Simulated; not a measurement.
CH9BGeSi: results and run times by method

CH9BGeSi (SMILES C[B]([SiH3])[GeH3]) has 13 atoms, and is taken here as neutral and with spin multiplicity 1. A run at the CCSD(T)/def2-TZVPP level (278 basis functions) needed 3.5 min, on 4 threads of an Arm Neoverse V2. Every run below took under five minutes.

Neighbour distances include: B–Ge 2.07 Å, B–Si 2.02 Å, B–C 1.55 Å, Ge–H 1.54 Å. Single points, computed with an electronic-structure code. Each one ran with 4 threads of an Arm Neoverse V2.

Method        Basis                       Energy (hartree)  Correlation energy (hartree)  HOMO–LUMO gap (eV)  Dipole (D)  Wall time  Notes
LDA           def2-TZVPP (278 functions)  −2429.80903       –                             3.06                –           1.4 s
revPBE-D4     def2-TZVPP (278 functions)  −2434.64601       –                             3.21                –           2.2 s
B97M-V        def2-TZVPP (278 functions)  −2434.41839       –                             3.68                –           12 s
r²SCAN-D4     def2-TZVPP (278 functions)  −2434.78059       –                             3.65                1.41        5.5 s      also forces
CAM-B3LYP-D4  def2-TZVPP (278 functions)  −2434.94882       –                             7.67                –           4.3 s
HSE06-D4      def2-TZVPP (278 functions)  −2434.37993       –                             4.42                –           3.9 s
PBE0-D4       def2-TZVPP (278 functions)  −2434.39216       –                             5.20                –           3.6 s
B2PLYP        def2-TZVPP (278 functions)  −2434.29413       –                             –                   –           6.0 s      16 frozen orbitals
MP2           def2-QZVPP (543 functions)  −2433.10811       −0.96260                      –                   –           30 s       16 frozen orbitals
RPA@PBE       def2-TZVPP (278 functions)  −2433.22947       −1.20421                      –                   –           5.5 s      16 frozen orbitals
CCSD(T)       def2-TZVPP (278 functions)  −2432.85142       −0.75986                      –                   –           3.5 min    16 frozen orbitals

At the same numerical settings on the same kind of machine, B2PLYP/def2-TZVPP took about 4.3 times as long as LDA/def2-TZVPP, RPA@PBE/def2-TZVPP about 3.9 times and CCSD(T)/def2-TZVPP about 150 times. No ratio to LDA/def2-TZVPP is drawn for r²SCAN-D4/def2-TZVPP or MP2/def2-QZVPP, since the runs differ in settings.

The CCSD(T)/def2-TZVPP run was launched with:
    dft run in.yaml --threads 4 --pin off --events-out ev --progress --plain --max-ram 10444MiB

Times are wall-clock times, each measured once on a shared host, where other jobs can slow it. The times of the program are those of a development build of December 2026. Unless noted, its times include a search for a lower state from other starts. The results hold for the settings shown, and need not be converged.
